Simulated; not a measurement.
# The cost of calculations on W2Si8

W2Si8 has 10 atoms, and is taken here as neutral and with spin multiplicity 1. A run at the MP2/def2-SVP level (208 basis functions) needed 15 s, on 4 threads of an Arm Neoverse V2, building on an earlier run. Every run below took under five minutes.

Neighbour distances: W–W 2.67 Å, W–Si 2.42 to 2.74 Å, Si–Si 2.34 to 2.76 Å. Single points, run with an electronic-structure code. Settings: no search from other starts; core potential; started from an earlier run. Each one ran with 4 threads of an Arm Neoverse V2.

| Method | Basis | Energy (hartree) | Correlation energy (hartree) | HOMO–LUMO gap (eV) | Dipole (D) | Wall time | Notes |
| --- | --- | --- | --- | --- | --- | --- | --- |
| PBE-D4 | def2-TZVP (376 functions) | −2449.19470 | – | 0.62 | – | 12 s |  |
| r²SCAN-D4 | def2-TZVP (376 functions) | −2450.05933 | – | 0.68 | – | 30 s |  |
| B3LYP-D4 | def2-TZVP (376 functions) | −2450.34666 | – | 1.55 | – | 35 s |  |
| PBE0-D4 | def2-TZVP (376 functions) | −2449.22275 | – | 1.74 | – | 43 s |  |
| ωB97M-V | def2-TZVP (376 functions) | −2449.77727 | – | 4.87 | 3.95 | 2.4 min | also forces |
| MP2 | def2-SVP (208 functions) | −2444.82773 | −1.69415 | – | – | 15 s | 40 frozen orbitals |

No ratio to PBE-D4/def2-TZVP is drawn for the higher levels, because of different settings or a start from an earlier run.

The MP2/def2-SVP run was launched with `dft run in.yaml --threads 4 --pin off --events-out ev --progress --plain --max-ram 6963MiB`.

Times are wall-clock times, each measured once on a host shared with other jobs, which makes it rough. The times of the program are those of a development build of December 2026. The results hold for the settings shown, and need not be converged.
